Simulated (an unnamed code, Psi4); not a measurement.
# How long does CCSD(T) take for CH3OSi?

CH3OSi has 6 atoms, and is taken here with a charge of −1 and with spin multiplicity 1. A run at the CCSD(T)/def2-TZVPPD level (176 basis functions) finished in 24 s in the unnamed code, on 2 threads of an Arm Neoverse V2.

Neighbour distances: Si–C 1.90 Å, C–O 1.23 Å, Si–H 1.53 Å, C–H 1.14 Å. Single points, run with the unnamed code. Settings: def2-TZVPPD (176 functions). Each run used 2 threads of an Arm Neoverse V2.

| Method | Energy (hartree) | Correlation energy (hartree) | HOMO–LUMO gap (eV) | Wall time | Notes |
| --- | --- | --- | --- | --- | --- |
| PBE-D4 | −404.40171 | – | – | 1.4 s |  |
| r²SCAN-D4 | −404.58501 | – | – | 2.8 s |  |
| B3LYP-D4 | −404.70769 | – | – | 2.1 s |  |
| PBE0-D4 | −404.42214 | – | 4.42 | 1.8 s |  |
| ωB97M-V | −404.60645 | – | – | 6.5 s |  |
| CCSD(T) | −404.00788 | −0.58181 | – | 24 s | 7 frozen orbitals |

With matching settings and hardware, r²SCAN-D4 took about 2.0 times as long as PBE-D4, ωB97M-V about 4.7 times and CCSD(T) about 17 times.

Another geometry was used too. Neighbour distances: Si–C 1.85 Å, C–O 1.23 Å, Si–H 1.45 Å, C–H 1.11 Å. Single points with forces, run with Psi4 1.11. Settings: aug-cc-pVDZ (100 functions). Each one ran with 1 thread of an Intel Xeon 6975P-C (Granite Rapids).

| Method | Energy (hartree) | HOMO–LUMO gap (eV) |
| --- | --- | --- |
| PBE | −404.33521 | 1.85 |
| r²SCAN | −404.52245 | 2.41 |
| HSE06 | −404.38249 | 2.28 |

The highest filled level lies above zero in at least one run, where the extra charge is then held only by the finite basis.

The CCSD(T)/def2-TZVPPD run was launched with `dft run in.yaml --threads 2 --pin off --events-out ev --progress --plain --max-ram 4352MiB`.

Each time is the wall time of a single run on a host shared with other jobs, which makes it rough. The times of the unnamed code are those of a development build of December 2026. Unless noted, its times include a search for a lower state from other starts. Results belong to these settings; their convergence is not shown here.
